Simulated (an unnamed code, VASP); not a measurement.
# What PBE and HSE06 cost for CsLiBr2

The system is a crystal of composition CsLiBr2. A run at the HSE06 level (8 atoms, 4×4×2 k mesh) took 1.8 min in the unnamed code, on 4 threads of an Arm Neoverse V2.

Cell: 8 atoms, space group P4/nmm, edges of 5.187, 5.187 and 9.946 Å, angles of 90°, 33.46 Å³ per atom. Single points with forces and stress, run with the unnamed code. Settings: no spin polarisation.

| Method | Basis | k mesh | Gap (eV) | Pressure (GPa) | Largest force (eV/Å) | Wall time | Hardware | Notes |
| --- | --- | --- | --- | --- | --- | --- | --- | --- |
| PBE | PAW, 420 eV | 6×6×4 | 4.29 | 0.5 | 0.040 | 9.4 s | 4 threads, Arm Neoverse V2 | also bands on a path |
| r²SCAN | PAW, 500 eV | 4×4×2 | 4.97 | 0.0 | 0.000 | 11 s | 2 threads, Arm Neoverse V1 |  |
| HSE06 | PAW, 420 eV | 4×4×2 | 5.39 | 0.2 | 0.034 | 1.8 min | 4 threads, Arm Neoverse V2 | also bands on a path |
| PBE0 | PAW, 420 eV | 4×4×2 | 6.09 | 0.1 | 0.036 | 1.8 min | 4 threads, Arm Neoverse V2 | also bands on a path |

No ratio to PBE is drawn for r²SCAN, HSE06 or PBE0, since the runs differ in hardware or settings.

Starting cell: 8 atoms, space group P4/nmm, edges of 5.106, 5.106 and 9.820 Å, angles of 90°, 32.00 Å³ per atom. Relaxation of cell and atoms, run with VASP 6.6.1. Settings: plane waves to 830 eV with PAW (Br, Cs_sv, Li_sv); a 4×4×2 k mesh; no spin polarisation; r²SCAN+rVV10. Result: relaxed volume 32.30 Å³/atom, gap 4.98 eV.

r²SCAN+rVV10 includes a first relaxation with PBE.

The HSE06 run was launched with `dft run input.yaml --threads 4 --pin off --max-ram 5529MiB --backend cpu --events-out ev --progress --plain --runs-dir out`.

Times are wall-clock times, each measured once on a shared host, where other jobs can slow it. The times of the unnamed code are those of a development build of December 2026. Gaps are read on the k mesh, which can miss the band edges. Results belong to these settings; their convergence is not shown here.
